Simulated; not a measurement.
# Si6H at 3 levels of theory: results, times and hardware

Si6H has 7 atoms, and is taken here with a charge of −1 and with spin multiplicity 3, which need not be its ground state. A run at the PBE0-D4/def2-TZVPD level (267 basis functions) took 19 s, on 4 threads of an Arm Neoverse V2. Every run below took under a minute.

Neighbour distances: Si–Si 2.30 to 2.65 Å, Si–H 1.51 Å. Single points, computed with an electronic-structure code. Settings: def2-TZVPD (267 functions); unrestricted; no search from other starts. Each run used 4 threads of an Arm Neoverse V2.

| Method | Energy (hartree) | Wall time | Notes |
| --- | --- | --- | --- |
| PBE-D4 | −1736.77688 | 8.0 s | started from an earlier run |
| BHLYP-D4 | −1737.58337 | 22 s | started from an earlier run |
| PBE0-D4 | −1736.91218 | 19 s |  |

No ratio to PBE-D4 is drawn for BHLYP-D4 or PBE0-D4, because of different settings or a start from an earlier run. The highest filled level lies above zero in at least one run, where the extra charge is then held only by the finite basis.

The PBE0-D4 run was launched with `dft run in.yaml --threads 4 --pin off --events-out ev --progress --plain --max-ram 4787MiB`.

Each time is the wall time of a single run on a shared host, where other jobs can slow it. The times of the program are those of a development build of December 2026. The results hold for the settings shown, and need not be converged.
